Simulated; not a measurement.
# AlSiNH7: results and run times by method

AlSiNH7 (SMILES [NH3+][AlH2-][SiH2+]) has 10 atoms, and is taken here with a charge of +1 and with spin multiplicity 1. A run at the r²SCAN-D4/def2-SVP level (85 basis functions) finished in 1.2 s, on 2 threads of an Arm Neoverse V2. Every run below took under ten seconds.

Neighbour distances include: Al–Si 2.53 Å, Al–N 2.02 Å, Si–H 1.48 Å, Al–H 1.55 Å. Single points, run with an electronic-structure code. Each one ran with 2 threads of an Arm Neoverse V2.

| Method | Basis | Energy (hartree) | Wall time | Notes |
| --- | --- | --- | --- | --- |
| r²SCAN-D4 | def2-SVP (85 functions) | −590.29961 | 1.2 s | no search from other starts |
| HF | STO-3G (30 functions) | −582.28962 | 0.08 s |  |

No ratio is drawn from the two times, since the runs differ in settings.

The r²SCAN-D4/def2-SVP run was launched with `dft run input.yaml --threads 2 --pin off --max-ram 4350MiB --events-out events.jsonl --progress --plain --runs-dir runs`.

Each time is the wall time of a single run on a shared host, where other jobs can slow it. The program was a development build of December 2026, and later builds may differ in speed. Unless noted, its times include a search for a lower state from other starts. The results hold for the settings shown, and need not be converged.
